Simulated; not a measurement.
CH4BrSiSn: results and run times by method

CH4BrSiSn has 8 atoms, and is taken here with a charge of +1 and with spin multiplicity 3, which need not be its ground state. A run at the PBE0/def2-TZVPD level (229 basis functions) finished in 26 s, on 2 threads of an Arm Neoverse V1.

Neighbour distances include: Sn–Br 2.79 Å, Sn–C 2.22 Å, Si–Br 2.37 Å, Si–C 1.85 Å. Single point, run with an electronic-structure code. Settings: def2-TZVPD (229 functions); unrestricted; core potential. PBE0 took 26 s on 2 threads of an Arm Neoverse V1. Result: energy −3117.74439 hartree.

Another geometry was used too. Neighbour distances include: Sn–Br 2.78 Å, Sn–C 2.22 Å, Si–Br 2.39 Å, Si–C 1.85 Å. Single point, run with an electronic-structure code. Settings: def2-SVP (110 functions); unrestricted; no search from other starts; core potential. r²SCAN-D4 took 6.0 s on 2 threads of an Arm Neoverse V1. Result: energy −3117.76365 hartree.

The PBE0/def2-TZVPD run was launched with:
    dft run input.yaml --threads 2 --pin off --max-ram 4350MiB --events-out events.jsonl --progress --plain --runs-dir runs

Each time is the wall time of a single run on a shared host, where other jobs can slow it. The program was a development build of December 2026, and later builds may differ in speed. Unless noted, its times include a search for a lower state from other starts. Results belong to these settings; their convergence is not shown here.
